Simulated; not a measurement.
# C6H4FNSe: results and run times by method

C6H4FNSe (SMILES C#Cc1[se]c(F)nc1C) has 13 atoms, and is taken here as neutral and with spin multiplicity 1. A run at the CCSD(T)/def2-SVP level (164 basis functions) took 72 s, on 4 threads of an Arm Neoverse V2. Every run below took under five minutes.

Neighbour distances include: C–Se 1.87 to 1.89 Å, C–F 1.31 Å, C–N 1.28 to 1.37 Å, C–C 1.22 to 1.49 Å. Single points, run with an electronic-structure code. Each run used 4 threads of an Arm Neoverse V2.
- MP2 (def2-TZVPP, 352 functions; 17 frozen orbitals): 13 s; energy −2784.97497 hartree, correlation energy −1.65083 hartree
- CCSD(T) (def2-SVP, 164 functions; 17 frozen orbitals): 72 s; energy −2784.01697 hartree, correlation energy −1.43653 hartree

No ratio is drawn from the two times, since the runs differ in settings.

Another geometry was used too. Neighbour distances include: C–Se 1.89 to 1.90 Å, C–F 1.32 Å, C–N 1.27 to 1.36 Å, C–C 1.20 to 1.49 Å. Single point, run with an electronic-structure code. Settings: def2-SVP (164 functions); no search from other starts. r²SCAN-D4 took 2.3 s on 4 threads of an Arm Neoverse V2. Result: energy −2786.32242 hartree.

The CCSD(T)/def2-SVP run was launched with `dft run input.yaml --threads 4 --pin off --max-ram 7830MiB --events-out events.jsonl --progress --plain --runs-dir runs`.

Times are wall-clock times, each measured once on a shared host, where other jobs can slow it. The times of the program are those of a development build of December 2026. Unless noted, its times include a search for a lower state from other starts. Results belong to these settings; their convergence is not shown here.
